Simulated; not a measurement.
# Timings for LiBeB3H4: r²SCAN, CCSD(T) and more

LiBeB3H4 has 9 atoms, and is taken here as neutral and with spin multiplicity 1. A run at the CCSD(T)/def2-TZVP level (150 basis functions) finished in 14 s, on 2 threads of an Arm Neoverse V2.

Neighbour distances include: B–B 1.57 to 1.61 Å, Be–B 1.83 to 1.90 Å, Li–B 2.12 Å, B–H 1.21 to 1.22 Å. Single points, computed with an electronic-structure code. Each one ran with 2 threads of an Arm Neoverse V2.
- PBE0 (def2-TZVPD, 186 functions; also forces): 3.9 s; energy −99.07119 hartree, HOMO–LUMO gap 5.02 eV, dipole 7.37 D
- CCSD(T) (def2-TZVP, 150 functions; 3 frozen orbitals): 14 s; energy −98.95170 hartree, correlation energy −0.50816 hartree

No cost ratio is given, since the runs differ in settings.

Another geometry was used too. Neighbour distances include: B–B 1.58 to 1.62 Å, Be–B 1.86 Å, Li–B 2.07 to 2.14 Å, B–H 1.18 to 1.23 Å. Single point, computed with an electronic-structure code. Settings: def2-SVP (80 functions); no search from other starts. r²SCAN-D4 took 1.2 s on 2 threads of an Arm Neoverse V2. Result: energy −99.04932 hartree.

The CCSD(T)/def2-TZVP run was launched with `dft run input.yaml --threads 2 --pin off --max-ram 4350MiB --events-out events.jsonl --progress --plain --runs-dir runs`.

Times are wall-clock times, each measured once on a shared host, where other jobs can slow it. The program was a development build of December 2026, and later builds may differ in speed. Unless noted, its times include a search for a lower state from other starts. Results belong to these settings; their convergence is not shown here.
